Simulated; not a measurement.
# Timings for C3H4N: PBE, CCSD(T) and more

C3H4N has 8 atoms, and is taken here with a charge of +1 and with spin multiplicity 1. A run at the CCSD(T)/def2-TZVPP level (180 basis functions) took 40 s, on 2 threads of an Arm Neoverse V2. Every run below took under a minute.

Neighbour distances: C–N 1.24 to 1.45 Å, C–C 1.32 Å, N–H 1.04 Å, C–H 1.08 Å. Single points, run with an electronic-structure code. Settings: def2-TZVPP (180 functions). Each one ran with 2 threads of an Arm Neoverse V2.
- PBE-D4: 1.8 s; energy −170.87981 hartree
- r²SCAN-D4: 3.7 s; energy −170.99186 hartree
- B3LYP-D4: 2.5 s; energy −171.10979 hartree
- PBE0-D4: 2.4 s; energy −170.88882 hartree, HOMO–LUMO gap 4.10 eV
- ωB97M-V: 7.0 s; energy −171.03240 hartree
- CCSD(T) (4 frozen orbitals): 40 s; energy −170.73734 hartree, correlation energy −0.68572 hartree

On like hardware and at like settings, r²SCAN-D4 took about 2.1 times as long as PBE-D4, ωB97M-V about 4.0 times and CCSD(T) about 23 times.

The CCSD(T) run was launched with `dft run in.yaml --threads 2 --pin off --events-out ev --progress --plain --max-ram 4352MiB`.

Each time is the wall time of a single run on a shared host, where other jobs can slow it. The program was a development build of December 2026, and later builds may differ in speed. Unless noted, its times include a search for a lower state from other starts. Results belong to these settings; their convergence is not shown here.
